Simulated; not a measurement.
# CAlF at 12 levels of theory: results, times and hardware

CAlF has 3 atoms, and is taken here as neutral and with spin multiplicity 1. A run at the CCSD/cc-pVDZ level (46 basis functions) needed 1.1 s, on 1 thread of an Arm Neoverse V1. Every run below took under five minutes.

Neighbour distances: Al–C 1.93 Å, C–F 1.30 Å. The geometry need not be a minimum. Single points, run with an electronic-structure code. Hardware for each run: 1 thread of an Arm Neoverse V1.

| Method | Basis | Energy (hartree) | Correlation energy (hartree) | Wall time | Notes |
| --- | --- | --- | --- | --- | --- |
| LDA | cc-pVDZ (46 functions) | −378.18173 | – | 6.0 s | unrestricted |
| PBE | cc-pVDZ (46 functions) | −379.95546 | – | 14 s | unrestricted |
| r²SCAN | cc-pVDZ (46 functions) | −380.13999 | – | 40 s | unrestricted |
| HF | cc-pVDZ (46 functions) | −379.10120 | – | 2.6 s | unrestricted |
| B3LYP | cc-pVDZ (46 functions) | −380.25081 | – | 14 s | unrestricted |
| PBE0 | cc-pVDZ (46 functions) | −379.97412 | – | 15 s | unrestricted |
| ωB97M-V | cc-pVDZ (46 functions) | −380.17705 | – | 82 s | unrestricted |
| B2PLYP | cc-pVDZ (46 functions) | −379.99726 | – | 13 s | 7 frozen orbitals; unrestricted |
| MP2 | STO-3G (19 functions) | −374.35933 | −0.07224 | 0.60 s | no frozen orbitals; unrestricted; also forces |
| RPA@PBE | cc-pVDZ (46 functions) | −379.60909 | −0.54756 | 23 s | 7 frozen orbitals; unrestricted |
| SC-NEVPT2(4,4) | cc-pVDZ (46 functions) | −379.40476 | – | 1.4 s | frozen core; no search from other starts; also forces |
| CCSD | cc-pVDZ (46 functions) | −379.42525 | −0.37601 | 1.1 s | 7 frozen orbitals; unrestricted; no search from other starts |

No ratio to PBE/cc-pVDZ is drawn for the higher levels, because of different settings or searches for a lower state. ⟨S²⟩ of the unrestricted determinant reaches 1.15, against 0.00 for a pure spin state.

The CCSD/cc-pVDZ run was launched with `dft run in.yaml --threads 1 --pin off --events-out ev --progress --plain --max-ram 2393MiB`.

Times are wall-clock times, each measured once on a shared host, where other jobs can slow it. The program was a development build of December 2026, and later builds may differ in speed. Unless noted, its times include a search for a lower state from other starts. The results hold for the settings shown, and need not be converged.
